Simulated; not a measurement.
The cost of calculations on CH3BN2O

CH3BN2O (SMILES N#CB(N)O) has 8 atoms, and is taken here as neutral and with spin multiplicity 1. A run at the CCSD(T)/def2-TZVPP level (197 basis functions) needed 77 s, on 2 threads of an Arm Neoverse V1. Every run below took under five minutes.

Neighbour distances include: C–N 1.15 Å, B–O 1.36 Å, B–N 1.39 Å, B–C 1.56 Å. Single points, run with an electronic-structure code. Hardware for each run: 2 threads of an Arm Neoverse V1.

Method     Basis                       Energy (hartree)  Correlation energy (hartree)  HOMO–LUMO gap (eV)  Dipole (D)  Wall time  Notes
BLYP-D4    def2-TZVPP (197 functions)  −249.64733        –                             5.42                –           2.1 s
revPBE-D4  def2-TZVPP (197 functions)  −249.63452        –                             5.44                –           1.9 s
B97M-V     def2-TZVPP (197 functions)  −249.66492        –                             6.05                –           7.5 s
r²SCAN-D4  def2-TZVPP (197 functions)  −249.55822        –                             5.91                3.17        4.4 s      also forces
HSE06-D4   def2-TZVPP (197 functions)  −249.39425        –                             7.05                –           3.0 s
LC-ωPBE    def2-TZVPP (197 functions)  −249.52200        –                             13.06               –           2.5 s
PBE0-D4    def2-TZVPP (197 functions)  −249.40699        –                             7.84                –           2.7 s
PBE-QIDH   def2-TZVPP (197 functions)  −249.36774        –                             –                   –           5.5 s      5 frozen orbitals
MP2        def2-QZVPP (375 functions)  −249.23216        −0.94021                      –                   –           18 s       5 frozen orbitals
RPA@PBE    def2-TZVPP (197 functions)  −249.58870        −1.35646                      –                   –           5.5 s      5 frozen orbitals
CCSD(T)    def2-TZVPP (197 functions)  −249.20969        −0.92881                      –                   –           77 s       5 frozen orbitals

On like hardware and at like settings, PBE-QIDH/def2-TZVPP took about 2.7 times as long as BLYP-D4/def2-TZVPP, RPA@PBE/def2-TZVPP about 2.7 times and CCSD(T)/def2-TZVPP about 37 times. No ratio to BLYP-D4/def2-TZVPP is drawn for r²SCAN-D4/def2-TZVPP or MP2/def2-QZVPP, since the runs differ in settings.

The CCSD(T)/def2-TZVPP run was launched with:
    dft run in.yaml --threads 2 --pin off --events-out ev --progress --plain --max-ram 4352MiB

Each time is the wall time of a single run on a shared host, where other jobs can slow it. The times of the program are those of a development build of December 2026. Unless noted, its times include a search for a lower state from other starts. Results belong to these settings; their convergence is not shown here.
